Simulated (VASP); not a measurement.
# How long does r²SCAN take for Y2CH2?

The system is a disordered cell of composition Y2CH2. A run at the r²SCAN level (5 atoms, 4×6×4 shifted k mesh) needed 7.0 min in VASP, with 1 MPI rank on an Intel Xeon Platinum 8481C (Sapphire Rapids). Every run below took under ten minutes.

Cell: 5 atoms, edges of 4.666, 3.218 and 4.945 Å, angles of 90.6°, 89.7° and 86°, 14.81 Å³ per atom. Single point with forces and stress, computed with VASP 6.6.1. Settings: plane waves to 580 eV with PAW (C, H, Y_sv); a 4×6×4 shifted k mesh; no spin polarisation. r²SCAN took 7.0 min with 1 MPI rank on an Intel Xeon Platinum 8481C (Sapphire Rapids). Result: no gap, pressure 0.3 GPa, largest force 2.655 eV/Å.

The forces show that the atoms are well away from equilibrium. The time of r²SCAN includes a first step with PBE, which took 2.1 min.

Another structure of this composition: 5 atoms, edges of 4.324, 4.511 and 4.207 Å, angles of 83.8°, 102.9° and 89.5°, 15.90 Å³ per atom. Single point with forces and stress, run with VASP 6.6.1. Settings: plane waves to 520 eV with PAW (C, H, Y_sv); a 4×3×4 k mesh; no spin polarisation. PBE took 32 s with 1 MPI rank on an Intel Xeon. Result: gap 0.01 eV, pressure 2.4 GPa, largest force 4.319 eV/Å.

The forces show that the atoms are well away from equilibrium.

Each step of the r²SCAN run was launched with `mpirun -np 1 vasp_std > vasp.out`.

Each time is the wall time of a single run on a shared host, where other jobs can slow it. Gaps lie between the cell's highest filled and lowest empty level on the k mesh. The results hold for the settings shown, and need not be converged.
